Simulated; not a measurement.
# Timings for CH10SSi3: r²SCAN, CCSD(T) and more

CH10SSi3 (SMILES C[SiH]([SiH3])[SiH2]S) has 15 atoms, and is taken here as neutral and with spin multiplicity 1. A run at the CCSD(T)/def2-SVP level (136 basis functions) needed 18 s, on 2 threads of an Intel Xeon Platinum 8259CL (Cascade Lake).

Neighbour distances include: Si–S 2.18 Å, Si–Si 2.36 Å, Si–C 1.90 Å, S–H 1.35 Å. Single points, computed with an electronic-structure code. Hardware for each run: 2 threads of an Intel Xeon Platinum 8259CL (Cascade Lake).

| Method | Basis | Energy (hartree) | Correlation energy (hartree) | Wall time | Notes |
| --- | --- | --- | --- | --- | --- |
| MP2 | def2-TZVPP (339 functions) | −1308.84921 | −0.73668 | 17 s | 21 frozen orbitals |
| CCSD(T) | def2-SVP (136 functions) | −1308.31242 | −0.69072 | 18 s | 21 frozen orbitals |

No cost ratio is given, since the runs differ in settings.

Another geometry was used too. Neighbour distances include: Si–S 2.16 Å, Si–Si 2.33 Å, Si–C 1.91 Å, S–H 1.32 Å. Single point, run with an electronic-structure code. Settings: def2-SVP (136 functions); no search from other starts. r²SCAN-D4 took 3.6 s on 2 threads of an Intel Xeon Platinum 8259CL (Cascade Lake). Result: energy −1310.25500 hartree, HOMO–LUMO gap 4.80 eV.

The CCSD(T)/def2-SVP run was launched with `dft run input.yaml --threads 2 --pin off --max-ram 5220MiB --events-out events.jsonl --progress --plain --runs-dir runs`.

Times are wall-clock times, each measured once on a shared host, where other jobs can slow it. The program was a development build of December 2026, and later builds may differ in speed. Unless noted, its times include a search for a lower state from other starts. Results belong to these settings; their convergence is not shown here.
